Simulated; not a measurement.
# Timings for C5H4FN: r²SCAN, CCSD(T) and more

C5H4FN (SMILES N#CC1=C(F)CC1) has 11 atoms, and is taken here as neutral and with spin multiplicity 1. A run at the CCSD(T)/def2-SVP level (118 basis functions) needed 25 s, on 2 threads of an Arm Neoverse V1. Every run below took under a minute.

Neighbour distances: C–F 1.32 Å, C–N 1.18 Å, C–C 1.36 to 1.57 Å, C–H 1.11 Å. Single points, computed with an electronic-structure code. Each one ran with 2 threads of an Arm Neoverse V1.

| Method | Basis | Energy (hartree) | Correlation energy (hartree) | Wall time | Notes |
| --- | --- | --- | --- | --- | --- |
| MP2 | def2-TZVPP (273 functions) | −346.84161 | −1.22569 | 11 s | 7 frozen orbitals |
| CCSD(T) | def2-SVP (118 functions) | −346.28097 | −1.06640 | 25 s | 7 frozen orbitals |

No ratio is drawn from the two times, since the runs differ in settings.

Another geometry was used too. Neighbour distances: C–F 1.33 Å, C–N 1.15 Å, C–C 1.34 to 1.55 Å, C–H 1.09 Å. Single point, computed with an electronic-structure code. Settings: def2-SVP (118 functions); no search from other starts. r²SCAN-D4 took 2.4 s on 2 threads of an Arm Neoverse V1. Result: energy −347.01074 hartree.

The CCSD(T)/def2-SVP run was launched with `dft run input.yaml --threads 2 --pin off --max-ram 4350MiB --events-out events.jsonl --progress --plain --runs-dir runs`.

Each time is the wall time of a single run on a shared host, where other jobs can slow it. The times of the program are those of a development build of December 2026. Unless noted, its times include a search for a lower state from other starts. The results hold for the settings shown, and need not be converged.
